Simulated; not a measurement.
# ScNbRu2: results and run times by method

The system is a crystal of composition ScNbRu2. A relaxation of cell and atoms at the r²SCAN level (4 atoms, 12×12×12 k mesh) finished in 92 s, on 1 thread of an Arm Neoverse V1. Every run below took under five minutes.

Starting cell: 4 atoms, space group Fm-3m, edges of 4.494 Å, angles of 60°, 16.05 Å³ per atom. Relaxations of cell and atoms, run with an electronic-structure code. Settings: a 12×12×12 k mesh; no spin polarisation. Each run used 1 thread of an Arm Neoverse V1.
- PBE (plane waves to 420 eV with PAW): 39 s; relaxed volume 16.11 Å³/atom, no gap
- r²SCAN (plane waves to 500 eV with PAW): 92 s; relaxed volume 15.91 Å³/atom, no gap

No ratio is drawn from the two times, since the runs differ in settings.

The r²SCAN run was launched with `dft run input.yaml --threads 1 --pin off --max-ram 2560MiB --backend cpu --events-out ev --progress --plain --runs-dir out`.

Times are wall-clock times, each measured once on a host shared with other jobs, which makes it rough. The times of the program are those of a development build of December 2026. The results hold for the settings shown, and need not be converged.
